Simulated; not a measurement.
# CH5GeNOS at 8 levels of theory: results, times and hardware

CH5GeNOS (SMILES OC1[NH][GeH2][S]1) has 10 atoms, and is taken here as neutral and with spin multiplicity 1. A run at the CCSD(T)/def2-TZVPP level (253 basis functions) took 3.9 min, on 4 threads of an Arm Neoverse V1.

Neighbour distances include: Ge–S 2.22 Å, Ge–N 1.84 Å, C–S 1.88 Å, C–O 1.39 Å. Single points, run with an electronic-structure code. Each run used 4 threads of an Arm Neoverse V1.

| Method | Basis | Energy (hartree) | Correlation energy (hartree) | HOMO–LUMO gap (eV) | Dipole (D) | Wall time | Notes |
| --- | --- | --- | --- | --- | --- | --- | --- |
| PBE-D4 | def2-TZVPP (253 functions) | −2645.70487 | – | 4.26 | 1.09 | 2.8 s | also forces |
| r²SCAN-D4 | def2-TZVPP (253 functions) | −2646.25265 | – | 4.79 | 1.13 | 6.0 s | also forces |
| PBE0-D4 | def2-TZVPP (253 functions) | −2645.79554 | – | 6.40 | – | 3.8 s |  |
| ωB97M-V | def2-TZVPP (253 functions) | −2646.17823 | – | 10.43 | 0.95 | 14 s | also forces |
| ωB97X-V | def2-TZVPP (253 functions) | −2646.07250 | – | 10.82 | – | 9.5 s |  |
| B2PLYP | def2-TZVPP (253 functions) | −2645.75166 | – | – | – | 7.0 s | 17 frozen orbitals |
| MP2 | def2-QZVPP (480 functions) | −2644.49986 | −1.36532 | – | – | 30 s | 17 frozen orbitals |
| CCSD(T) | def2-TZVPP (253 functions) | −2644.18847 | −1.11496 | – | – | 3.9 min | 17 frozen orbitals |

At the same numerical settings on the same kind of machine, r²SCAN-D4/def2-TZVPP took about 2.1 times as long as PBE-D4/def2-TZVPP, and ωB97M-V/def2-TZVPP about 4.8 times. No ratio to PBE-D4/def2-TZVPP is drawn for the other higher levels, since the runs differ in settings.

The CCSD(T)/def2-TZVPP run was launched with `dft run in.yaml --threads 4 --pin off --events-out ev --progress --plain --max-ram 10444MiB`.

Times are wall-clock times, each measured once on a shared host, where other jobs can slow it. The program was a development build of December 2026, and later builds may differ in speed. Unless noted, its times include a search for a lower state from other starts. Results belong to these settings; their convergence is not shown here.
